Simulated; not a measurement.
# C5H12MoO3: results and run times by method

C5H12MoO3 has 21 atoms, and is taken here with a charge of +1 and with spin multiplicity 2. A run at the PBE0-D4/def2-TZVP level (360 basis functions) needed 3.7 min, on 4 threads of an Arm Neoverse N1.

Neighbour distances include: Mo–O 1.90 to 1.92 Å, Mo–C 1.73 Å, C–C 1.49 to 1.55 Å, O–H 0.97 to 0.98 Å. Single points, computed with an electronic-structure code. Settings: def2-TZVP (360 functions); unrestricted; no search from other starts; core potential. Hardware for each run: 4 threads of an Arm Neoverse N1.

| Method | Energy (hartree) | Wall time | Notes |
| --- | --- | --- | --- |
| PBE-D4 | −491.15559 | 23 s | started from an earlier run |
| PBE0-D4 | −491.10108 | 3.7 min |  |

No ratio is drawn from the two times, since the runs differ in settings.

The PBE0-D4 run was launched with `dft run in.yaml --threads 4 --pin off --events-out ev --progress --plain --max-ram 4787MiB`.

Each time is the wall time of a single run on a shared host, where other jobs can slow it. The program was a development build of December 2026, and later builds may differ in speed. The results hold for the settings shown, and need not be converged.
